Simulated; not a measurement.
# C2H3BeP at 3 levels of theory: results, times and hardware

C2H3BeP (SMILES [BeH][C]1=PC1) has 7 atoms, and is taken here as neutral and with spin multiplicity 1. A run at the CCSD(T)/def2-TZVPP level (165 basis functions) needed 41 s, on 2 threads of an Intel Xeon at 2.5 GHz (Skylake/Cascade Lake). Every run below took under a minute.

Neighbour distances include: C–P 1.69 to 1.85 Å, C–C 1.50 Å, Be–C 1.66 Å, C–H 1.09 Å. Single points, run with an electronic-structure code. Each run used 2 threads of an Intel Xeon at 2.5 GHz (Skylake/Cascade Lake).

| Method | Basis | Energy (hartree) | Wall time | Notes |
| --- | --- | --- | --- | --- |
| r²SCAN-D4 | def2-SVP (70 functions) | −433.76980 | 3.9 s | no search from other starts |
| HF | STO-3G (27 functions) | −427.80457 | 0.89 s |  |

No ratio is drawn from the two times, since the runs differ in settings.

Another geometry was used too. Neighbour distances include: C–P 1.69 to 1.88 Å, C–C 1.50 Å, Be–C 1.64 Å, C–H 1.09 Å. Single point, run with an electronic-structure code. Settings: def2-TZVPP (165 functions). CCSD(T) (7 frozen orbitals) took 41 s on 2 threads of an Intel Xeon at 2.5 GHz (Skylake/Cascade Lake). Result: energy −433.41586 hartree, correlation energy −0.60263 hartree.

The CCSD(T)/def2-TZVPP run was launched with `dft run input.yaml --threads 2 --pin off --max-ram 4350MiB --events-out events.jsonl --progress --plain --runs-dir runs`.

Times are wall-clock times, each measured once on a host shared with other jobs, which makes it rough. The times of the program are those of a development build of December 2026. Unless noted, its times include a search for a lower state from other starts. Results belong to these settings; their convergence is not shown here.
